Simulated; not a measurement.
# Timings for K4: PBE, CCSD(T) and more

K4 has 4 atoms, and is taken here with a charge of −1 and with spin multiplicity 4, which need not be its ground state. A run at the CCSD(T)/def2-TZVPPD level (144 basis functions) needed 1.9 min, on 4 threads of an Arm Neoverse V2, building on an earlier run.

Neighbour distances: K–K 4.61 to 4.80 Å. Single points, computed with an electronic-structure code. Settings: unrestricted; no search from other starts. Each run used 4 threads of an Arm Neoverse V2.

| Method | Basis | Energy (hartree) | Correlation energy (hartree) | Wall time | Notes |
| --- | --- | --- | --- | --- | --- |
| PBE | def2-TZVPD (144 functions) | −2398.83630 | – | 5.5 s | started from an earlier run |
| revPBE | def2-TZVPD (144 functions) | −2399.30181 | – | 5.5 s | started from an earlier run |
| r²SCAN | def2-TZVPD (144 functions) | −2399.54876 | – | 36 s | started from an earlier run |
| HF | 6-31G (108 functions) | −2396.50141 | – | 3.9 s |  |
| B3LYP | def2-TZVPD (144 functions) | −2399.75897 | – | 7.0 s | started from an earlier run |
| PBE0 | def2-TZVPD (144 functions) | −2399.02356 | – | 9.5 s | started from an earlier run |
| r²SCANh | def2-TZVPD (144 functions) | −2399.55174 | – | 22 s | started from an earlier run |
| B2PLYP | def2-TZVPD (144 functions) | −2399.09626 | – | 14 s | 20 frozen orbitals; started from an earlier run |
| MP2 | def2-TZVPD (144 functions) | −2397.29448 | −0.65711 | 4.1 s | 20 frozen orbitals; started from an earlier run |
| RPA@PBE | def2-TZVPD (144 functions) | −2397.68899 | −1.08136 | 7.0 s | 20 frozen orbitals; started from an earlier run |
| CCSD(T) | def2-TZVPPD (144 functions) | −2397.36796 | −0.73059 | 1.9 min | 20 frozen orbitals; started from an earlier run |

No ratio to PBE/def2-TZVPD is drawn for the higher levels, because of different settings or a start from an earlier run. The highest filled level lies above zero in at least one run, where the extra charge is then held only by the finite basis. ⟨S²⟩ of the unrestricted determinant reaches 4.19, against 3.75 for a pure spin state. The T1 diagnostic reaches 0.053, so coupled cluster is less dependable here than usual.

The CCSD(T)/def2-TZVPPD run was launched with `dft run in.yaml --threads 4 --pin off --events-out ev --progress --plain --max-ram 3916MiB`.

Times are wall-clock times, each measured once on a host shared with other jobs, which makes it rough. The program was a development build of December 2026, and later builds may differ in speed. The results hold for the settings shown, and need not be converged.
